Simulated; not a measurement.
# How long does HSE06 take for Si40H16?

The system is a slab of composition Si40H16. A run at the HSE06 level (56 atoms, 2×1×1 k mesh) finished in 2.6 min, on 8 threads of an AMD EPYC 7R43 (Zen 3).

Cell: 56 atoms, edges of 7.681, 15.361 and 21.451 Å, angles of 90°. Single points, run with an electronic-structure code. Settings: no spin polarisation.

| Method | Basis | k mesh | Gap (eV) | Largest force (eV/Å) | Wall time | Hardware | Notes |
| --- | --- | --- | --- | --- | --- | --- | --- |
| PBE | PAW, 420 eV | 2×1×1 | 0.36 | – | 9.2 s | 8 threads, AMD EPYC 7R43 (Zen 3) |  |
| r²SCAN | PAW, 500 eV | 4×2×1 | 0.49 | 0.390 | 74 s | 8 threads, Intel Xeon Platinum 8488C (Sapphire Rapids) | also forces |
| HSE06 | PAW, 420 eV | 2×1×1 | 0.89 | – | 2.6 min | 8 threads, AMD EPYC 7R43 (Zen 3) |  |

With matching settings and hardware, HSE06 took about 17 times as long as PBE. No ratio to PBE is drawn for r²SCAN, since the runs differ in hardware and settings. From PBE to HSE06 the gap goes from 0.36 to 0.89 eV.

The HSE06 run was launched with `dft run input.yaml --threads 8 --pin off --max-ram 24576MiB --backend cpu --events-out ev --progress --plain --runs-dir out`.

Each time is the wall time of a single run on a shared host, where other jobs can slow it. The times of the program are those of a development build of December 2026. Gaps lie between the cell's highest filled and lowest empty level on the k mesh. The results hold for the settings shown, and need not be converged.
